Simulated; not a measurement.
How long does CCSD(T) take for BSiH3OF?

BSiH3OF (SMILES [O-]B(F)[SiH3]) has 7 atoms, and is taken here with a charge of −1 and with spin multiplicity 1. A run at the CCSD(T)/def2-TZVPPD level (216 basis functions) took 97 s, on 2 threads of an Arm Neoverse V2. Every run below took under five minutes.

Neighbour distances: B–Si 2.07 Å, B–F 1.41 Å, B–O 1.27 Å, Si–H 1.50 to 1.51 Å. Single points, computed with an electronic-structure code. Settings: def2-TZVPPD (216 functions). Hardware for each run: 2 threads of an Arm Neoverse V2.

Method     Energy (hartree)  Correlation energy (hartree)  HOMO–LUMO gap (eV)  Wall time  Notes
PBE-D4     −491.09739        –                             –                   2.0 s
r²SCAN-D4  −491.33594        –                             –                   4.8 s
B3LYP-D4   −491.49859        –                             –                   3.6 s
PBE0-D4    −491.12384        –                             5.23                3.1 s
ωB97M-V    −491.37479        –                             –                   11 s
CCSD(T)    −490.66717        −0.78585                      –                   97 s       8 frozen orbitals

At the same numerical settings on the same kind of machine, r²SCAN-D4 took about 2.3 times as long as PBE-D4, ωB97M-V about 5.1 times and CCSD(T) about 47 times.

The CCSD(T) run was launched with:
    dft run in.yaml --threads 2 --pin off --events-out ev --progress --plain --max-ram 4352MiB

Times are wall-clock times, each measured once on a shared host, where other jobs can slow it. The program was a development build of December 2026, and later builds may differ in speed. Unless noted, its times include a search for a lower state from other starts. Results belong to these settings; their convergence is not shown here.
